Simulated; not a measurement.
# Timings for C7H6O2: PBE, CCSD(T) and more

C7H6O2 has 15 atoms, and is taken here with a charge of +1 and with spin multiplicity 2. A run at the CCSD(T)/def2-TZVPP level (363 basis functions) finished in 3.7 min, on one NVIDIA H100 GPU and 2 threads of an AMD EPYC 7R13 (Zen 3). Every run below took under five minutes.

Neighbour distances: C–O 1.19 to 1.39 Å, C–C 1.38 to 1.39 Å, C–H 1.08 to 1.10 Å. Single points, computed with an electronic-structure code. Settings: unrestricted. Each one ran with one NVIDIA H100 GPU and 2 threads of an AMD EPYC 7R13 (Zen 3).

| Method | Basis | Energy (hartree) | Correlation energy (hartree) | Wall time | Notes |
| --- | --- | --- | --- | --- | --- |
| PBE-D4 | def2-TZVPP (363 functions) | −420.14835 | – | 22 s |  |
| r²SCAN-D4 | def2-TZVPP (363 functions) | −420.40965 | – | 20 s |  |
| B3LYP-D4 | def2-TZVPP (363 functions) | −420.65810 | – | 20 s |  |
| PBE0-D4 | def2-TZVPP (363 functions) | −420.15825 | – | 13 s |  |
| ωB97M-V | def2-TZVPP (363 functions) | −420.48429 | – | 18 s |  |
| B2PLYP | def2-TZVPP (363 functions) | −420.29748 | – | 13 s | 9 frozen orbitals |
| MP2 | def2-QZVPP (693 functions) | −419.77458 | −1.58934 | 34 s | 9 frozen orbitals |
| CCSD(T) | def2-TZVPP (363 functions) | −419.76887 | −1.60151 | 3.7 min | 9 frozen orbitals |

No ratio to PBE-D4/def2-TZVPP is drawn for the higher levels, because of different settings or searches for a lower state.

The CCSD(T)/def2-TZVPP run was launched with `dft run in.yaml --threads 2 --pin off --events-out ev --progress --plain --max-ram 32768MiB --backend cuda --devices 0, --max-vram 18GiB`.

Times are wall-clock times, each measured once on a host shared with other jobs, which makes it rough. Other jobs may have used the GPU too. The times of the program are those of a development build of December 2026. Unless noted, its times include a search for a lower state from other starts. The results hold for the settings shown, and need not be converged.
